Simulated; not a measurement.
# The cost of calculations on AlAs4

The system is a crystal of composition AlAs4. A run at the r²SCAN level (10 atoms, 12×12×2 k mesh) needed 1.7 min, on 1 thread of an Arm Neoverse V2. Every run below took under five minutes.

Cell: 10 atoms, space group P-3m1, edges of 3.843, 3.843 and 20.402 Å, angles of 90°, 90° and 120°, 26.10 Å³ per atom. Single points with forces and stress, computed with an electronic-structure code. Settings: no spin polarisation. Each run used 1 thread of an Arm Neoverse V2.
- PBE (plane waves to 420 eV with PAW; 6×6×1 mesh): 7.3 s; gap 0.36 eV, pressure 0.0 GPa, largest force 0.051 eV/Å
- r²SCAN (plane waves to 500 eV with PAW; 12×12×2 mesh): 1.7 min; no gap, pressure −1.6 GPa, largest force 0.366 eV/Å

No ratio is drawn from the two times, since the runs differ in settings.

The r²SCAN run was launched with `dft run input.yaml --threads 1 --pin off --max-ram 2560MiB --backend cpu --events-out ev --progress --plain --runs-dir out`.

Times are wall-clock times, each measured once on a shared host, where other jobs can slow it. The program was a development build of December 2026, and later builds may differ in speed. Gaps are read on the k mesh, which can miss the band edges. The results hold for the settings shown, and need not be converged.
